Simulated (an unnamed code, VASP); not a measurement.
# How long does HSE06 take for Si23PO48?

The system is a supercell of composition Si23PO48 with a charge of +1 per cell. A run at the HSE06 level (72 atoms, 1×1×1 k mesh) took 11 s in the unnamed code, on one NVIDIA H100 GPU and 4 threads of an AMD EPYC 7R13 (Zen 3), building on an earlier run.

Cell: 72 atoms, edges of 10.042, 10.042 and 11.019 Å, angles of 90°, 90° and 120°, 13.36 Å³ per atom. Single points with forces, computed with the unnamed code. Settings: no spin polarisation. Each one ran with one NVIDIA H100 GPU and 4 threads of an AMD EPYC 7R13 (Zen 3).

| Method | Basis | k mesh | Gap (eV) | Largest force (eV/Å) | Wall time | Notes |
| --- | --- | --- | --- | --- | --- | --- |
| PBE | PAW (an earlier set), 420 eV | 2×2×2 shifted | 5.93 | 0.025 | 7.5 s | started from an earlier run; also populations and analysis of states |
| r²SCAN | PAW (an earlier set), 500 eV | 1×1×1 | 6.20 | 0.371 | 3.2 s |  |
| HSE06 | PAW (an earlier set), 420 eV | 1×1×1 | 7.40 | 0.526 | 11 s | started from an earlier run; also populations and analysis of states |

No ratio to PBE is drawn for r²SCAN or HSE06, since the runs differ in settings.

The cell is the same as above. Single points with forces and stress, run with VASP 6.6.1. Settings: a 1×1×1 k mesh; no spin polarisation.

| Method | Basis | Largest force (eV/Å) | Hardware | Notes |
| --- | --- | --- | --- | --- |
| PBE | PAW (O, P, Si), 520 eV | 0.108 | 1 MPI rank, Intel Xeon |  |
| r²SCAN | PAW (O, P, Si), 580 eV | 0.526 | 1 MPI rank, Intel Xeon |  |
| HSE06 | PAW (O, P, Si), 520 eV | 0.658 | 1 × NVIDIA H100 + 4 MPI ranks, AMD EPYC 7R13 (Zen 3) | PRECFOCK = Fast |

Each step of the HSE06 (VASP) run was launched with `mpirun -np 4 vasp_gam > vasp.out`.

Times are wall-clock times, each measured once on a shared host, where other jobs can slow it. Other jobs may have used the GPU too. The unnamed code was a development build of December 2026, and later builds may differ in speed. Gaps lie between the cell's highest filled and lowest empty level on the k mesh. The 1×1×1 mesh is coarse, and a denser one would cost more. Results belong to these settings; their convergence is not shown here.
